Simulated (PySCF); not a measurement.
# PbNH3Cl3: results and run times by method

PbNH3Cl3 has 8 atoms, and is taken here with a charge of −1 and with spin multiplicity 1. A run at the TPSS level (109 basis functions) took 8.9 s in PySCF, on 2 threads of an Intel Xeon Platinum 8559C (Emerald Rapids), building on an earlier run. Every run below took under ten seconds.

Neighbour distances: Pb–Cl 2.60 to 2.62 Å, N–H 1.02 Å. No bond of normal length joins PbCl3 and NH3, which come within 2.51 Å. Single points with forces, run with PySCF 2.14.0. Settings: Pb def2-SVP with ECP60, Cl def2-SVP, N def2-SVP, H def2-SVP (109 functions); density fitting; started from an earlier run. Hardware for each run: 2 threads of an Intel Xeon Platinum 8559C (Emerald Rapids).

| Method | Energy (hartree) | HOMO–LUMO gap (eV) | Wall time |
| --- | --- | --- | --- |
| BLYP | −1629.73022 | 4.28 | 6.1 s |
| TPSS | −1629.82155 | 4.57 | 8.9 s |

No ratio is drawn from the two times, because of a start from an earlier run.

The TPSS run was launched with `OMP_NUM_THREADS=2 python run.py`.

Each time is the wall time of a single run on a host shared with other jobs, which makes it rough. The results hold for the settings shown, and need not be converged.
